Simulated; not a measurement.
# How long does CCSD(T) take for GaBSnSiH4?

GaBSnSiH4 has 8 atoms, and is taken here as neutral and with spin multiplicity 1. A run at the CCSD(T)/def2-SVP level (110 basis functions) needed 8.1 s, on 2 threads of an Intel Xeon 6975P-C (Granite Rapids).

Neighbour distances include: Sn–Si 2.89 Å, B–Sn 2.16 Å, Ga–B 1.88 Å, B–Si 1.95 Å. Single points, run with an electronic-structure code. Settings: core potential. Hardware for each run: 2 threads of an Intel Xeon 6975P-C (Granite Rapids).
- MP2 (def2-TZVPP, 227 functions; 19 frozen orbitals): 5.7 s; energy −2453.27316 hartree, correlation energy −0.78165 hartree
- CCSD(T) (def2-SVP, 110 functions; 19 frozen orbitals): 8.1 s; energy −2452.66877 hartree, correlation energy −0.56169 hartree

No cost ratio is given, since the runs differ in settings.

The CCSD(T)/def2-SVP run was launched with `dft run input.yaml --threads 2 --pin off --max-ram 4350MiB --events-out events.jsonl --progress --plain --runs-dir runs`.

Times are wall-clock times, each measured once on a host shared with other jobs, which makes it rough. The program was a development build of December 2026, and later builds may differ in speed. Unless noted, its times include a search for a lower state from other starts. Results belong to these settings; their convergence is not shown here.
